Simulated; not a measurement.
# SiNH4O2 at 11 levels of theory: results, times and hardware

SiNH4O2 has 8 atoms, and is taken here with a charge of −1 and with spin multiplicity 1. A run at the CCSD(T)/def2-SVP level (80 basis functions) needed 5.1 s, on 1 thread of an Arm Neoverse V1. Every run below took under ten seconds.

Neighbour distances: Si–O 1.75 Å, Si–N 1.83 Å, O–H 0.96 Å, N–H 1.02 Å. Single points, computed with an electronic-structure code. Settings: def2-SVP (80 functions). Each run used 1 thread of an Arm Neoverse V1.

| Method | Energy (hartree) | Correlation energy (hartree) | Wall time | Notes |
| --- | --- | --- | --- | --- |
| BLYP | −496.87063 | – | 1.4 s |  |
| PBE | −496.55093 | – | 1.3 s |  |
| r²SCAN | −496.79519 | – | 3.6 s |  |
| HF | −495.23631 | – | 0.62 s |  |
| B3LYP | −496.94483 | – | 1.9 s |  |
| PBE0-D4 | −496.58639 | – | 1.8 s |  |
| ωB97M-V | −496.83978 | – | 7.5 s |  |
| B2PLYP | −496.60866 | – | 3.3 s | 8 frozen orbitals |
| MP2 | −495.88633 | −0.65002 | 0.80 s | 8 frozen orbitals |
| RPA@PBE | −496.19898 | −1.00349 | 2.6 s | 8 frozen orbitals |
| CCSD(T) | −495.93157 | −0.69526 | 5.1 s | 8 frozen orbitals |

With matching settings and hardware, ωB97M-V took about 5.7 times as long as PBE, B2PLYP about 2.5 times and RPA@PBE about 1.9 times. No ratio to PBE is drawn for MP2 or CCSD(T), because of different settings or a very short run. MP2 gives 93 % of the correlation energy of CCSD(T).

The CCSD(T) run was launched with `dft run input.yaml --threads 1 --pin off --max-ram 3480MiB --events-out events.jsonl --progress --plain --runs-dir runs`.

Each time is the wall time of a single run on a shared host, where other jobs can slow it. The times of the program are those of a development build of December 2026. Unless noted, its times include a search for a lower state from other starts. The results hold for the settings shown, and need not be converged.
